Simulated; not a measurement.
# CH5FO2Zr: results and run times by method

CH5FO2Zr (SMILES [CH3][Zr]([OH])([OH])[F]) has 10 atoms, and is taken here as neutral and with spin multiplicity 1. A run at the CCSD(T)/def2-TZVPP level (250 basis functions) finished in 75 s, on 4 threads of an AMD EPYC 9R45 (Zen 5). Every run below took under five minutes.

Neighbour distances include: Zr–F 1.92 Å, Zr–O 1.92 Å, Zr–C 2.22 Å, O–H 0.95 Å. Single points, run with an electronic-structure code. Settings: core potential. Hardware for each run: 4 threads of an AMD EPYC 9R45 (Zen 5).

| Method | Basis | Energy (hartree) | Correlation energy (hartree) | HOMO–LUMO gap (eV) | Dipole (D) | Wall time | Notes |
| --- | --- | --- | --- | --- | --- | --- | --- |
| LDA | def2-TZVPP (250 functions) | −336.61481 | – | 4.91 | – | 0.50 s |  |
| revPBE-D4 | def2-TZVPP (250 functions) | −338.78201 | – | 5.04 | – | 0.75 s |  |
| B97M-V | def2-TZVPP (250 functions) | −338.75094 | – | 5.61 | – | 3.0 s |  |
| r²SCAN-D4 | def2-TZVPP (250 functions) | −338.71124 | – | 5.52 | 2.85 | 1.6 s | also forces |
| CAM-B3LYP-D4 | def2-TZVPP (250 functions) | −338.70006 | – | 9.18 | – | 1.3 s |  |
| HSE06-D4 | def2-TZVPP (250 functions) | −338.49031 | – | 6.50 | – | 1.2 s |  |
| PBE0-D4 | def2-TZVPP (250 functions) | −338.50527 | – | 7.26 | – | 1.1 s |  |
| B2PLYP | def2-TZVPP (250 functions) | −338.55345 | – | – | – | 2.0 s | 4 frozen orbitals |
| MP2 | def2-QZVPP (459 functions) | −338.25101 | −1.39736 | – | – | 6.0 s | 4 frozen orbitals |
| RPA@PBE | def2-TZVPP (250 functions) | −338.69300 | −1.93793 | – | – | 2.2 s | 4 frozen orbitals |
| CCSD(T) | def2-TZVPP (250 functions) | −338.16488 | −1.32951 | – | – | 75 s | 4 frozen orbitals |

With matching settings and hardware, B2PLYP/def2-TZVPP took about 0.67 times as long as B97M-V/def2-TZVPP, RPA@PBE/def2-TZVPP about 0.75 times and CCSD(T)/def2-TZVPP about 25 times. A ratio under one can come from fewer iterations or a quieter host. No ratio to B97M-V/def2-TZVPP is drawn for MP2/def2-QZVPP, since the runs differ in settings.

The CCSD(T)/def2-TZVPP run was launched with `dft run in.yaml --threads 4 --pin off --events-out ev --progress --plain --max-ram 10444MiB`.

Each time is the wall time of a single run on a shared host, where other jobs can slow it. The program was a development build of December 2026, and later builds may differ in speed. Unless noted, its times include a search for a lower state from other starts. Results belong to these settings; their convergence is not shown here.
